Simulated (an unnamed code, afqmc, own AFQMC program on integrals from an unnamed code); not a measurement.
# The cost of calculations on NbF3

NbF3 has 4 atoms, and is taken here as neutral and with spin multiplicity 1. A run at the AFQMC/CISD/def2-TZVP level (133 basis functions) finished in afqmc, on one NVIDIA H100 GPU and 2 threads of an AMD EPYC 7R13 (Zen 3), building on an earlier run.

Neighbour distances: Nb–F 1.84 Å. Single points, run with the unnamed code. Settings: core potential.

| Method | Basis | Energy (hartree) | Correlation energy (hartree) | Wall time | Hardware | Notes |
| --- | --- | --- | --- | --- | --- | --- |
| PBE | def2-TZVP (133 functions) | −356.54244 | – | 46 s | 1 thread, AMD EPYC 7R13 (Zen 3) | unrestricted |
| r²SCAN | def2-TZVP (133 functions) | −356.70872 | – | 2.5 min | 1 thread, AMD EPYC 7R13 (Zen 3) | unrestricted |
| HF | def2-TZVP (133 functions) | −354.99316 | – | 8.0 s | 1 × NVIDIA H100 + 1 thread, AMD EPYC 7R13 (Zen 3) | unrestricted |
| B3LYP | def2-TZVP (133 functions) | −356.81859 | – | 1.7 min | 1 thread, AMD EPYC 7R13 (Zen 3) | unrestricted |
| PBE0 | def2-TZVP (133 functions) | −356.49444 | – | 62 s | 1 thread, AMD EPYC 7R13 (Zen 3) | unrestricted |
| B2PLYP | def2-TZVP (133 functions) | −356.47020 | – | 2.7 min | 1 thread, AMD EPYC 7R13 (Zen 3) | 7 frozen orbitals; unrestricted |
| CCSD(T) | def2-TZVPP (149 functions) | −355.91883 | −0.92865 | 9.5 s | 1 × NVIDIA H100 + 1 thread, AMD EPYC 7R13 (Zen 3) | 7 frozen orbitals |
| CCSD(T) | def2-QZVPP (252 functions) | −356.01431 | −1.00741 | 8.0 s | 1 × NVIDIA H100 + 1 thread, AMD EPYC 7R13 (Zen 3) | 7 frozen orbitals |

No ratio to PBE/def2-TZVP is drawn for the higher levels, because of different hardware or settings or searches for a lower state. ⟨S²⟩ of the unrestricted determinant reaches 0.83, against 0.00 for a pure spin state.

The geometry is the same as above. Single point, run with afqmc (an in-house AFQMC program). Settings: def2-TZVP (133 functions); unrestricted; 26 correlated electrons; integrals made beforehand. AFQMC/CISD (phaseless, with the CISD trial state; statistical error 0.55 millihartree) on one NVIDIA H100 GPU and 2 threads of an AMD EPYC 7R13 (Zen 3): energy −355.89797 hartree.

Neighbour distances at the start: Nb–F 1.95 to 2.00 Å. Geometry optimisation, computed with the unnamed code. Settings: def2-SVP (73 functions); core potential. PBE0 took 8.5 s on one NVIDIA H100 GPU and 1 thread of an AMD EPYC 7R13 (Zen 3). Result: energy −356.10878 hartree.

The AFQMC/CISD/def2-TZVP run was launched with `afqmc ham --method phaseless --trial cisd --walkers 1400 --populations 20 --least-time 60 --time-step 0.005 --steps-per-block 50 --equilibration-blocks 40 --max-blocks 4000 --target-error 0.0003 --factor-cut 1e-05 --start spin_pure --seed 8500 --release-times 0.24,0.48,0.8,1.2 --release-step 0.04 --release-every 5 --taylor-order 6`.

Times are wall-clock times, each measured once on a host shared with other jobs, which makes it rough. Other jobs may have used the GPU too. The times of the unnamed code are those of a development build of December 2026. Unless noted, its times include a search for a lower state from other starts. Results belong to these settings; their convergence is not shown here.
